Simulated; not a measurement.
What r²SCAN and CCSD(T) cost for AlSiN2

AlSiN2 (SMILES [N-]1[N+]2=[Si][Al]12) has 4 atoms, and is taken here as neutral and with spin multiplicity 2. A run at the CCSD(T)/def2-SVP level (64 basis functions) needed 29 s, on 1 thread of an AMD EPYC (Zen 3). Every run below took under five minutes.

Neighbour distances: Al–Si 2.73 Å, Si–N 1.71 Å, Al–N 2.11 to 2.13 Å, N–N 1.22 Å. Single points, computed with an electronic-structure code. Settings: unrestricted. Hardware for each run: 1 thread of an AMD EPYC (Zen 3).

Method   Basis                       Energy (hartree)  Correlation energy (hartree)  Dipole (D)  Wall time  Notes
PBE0     def2-TZVPD (160 functions)  −641.05746        –                             1.45        28 s       also forces
MP2      def2-TZVPP (146 functions)  −640.24418        −0.51967                      –           1.8 min    12 frozen orbitals
CCSD(T)  def2-SVP (64 functions)     −639.89703        −0.49558                      –           29 s       12 frozen orbitals

No ratio to PBE0/def2-TZVPD is drawn for MP2/def2-TZVPP or CCSD(T)/def2-SVP, since the runs differ in settings. ⟨S²⟩ of the unrestricted determinant reaches 1.27, against 0.75 for a pure spin state. The T1 diagnostic reaches 0.065, so coupled cluster is less dependable here than usual.

Another geometry was used too. Neighbour distances: Al–Si 2.48 Å, Si–N 1.67 Å, Al–N 1.82 to 2.19 Å, N–N 1.28 Å. Single point, run with an electronic-structure code. Settings: def2-SVP (64 functions); unrestricted; no search from other starts. r²SCAN-D4 took 8.1 s on 1 thread of an AMD EPYC (Zen 3). Result: energy −640.96356 hartree.

The CCSD(T)/def2-SVP run was launched with:
    dft run input.yaml --threads 1 --pin off --max-ram 2610MiB --events-out events.jsonl --progress --plain --runs-dir runs

Each time is the wall time of a single run on a shared host, where other jobs can slow it. The times of the program are those of a development build of December 2026. Unless noted, its times include a search for a lower state from other starts. Results belong to these settings; their convergence is not shown here.
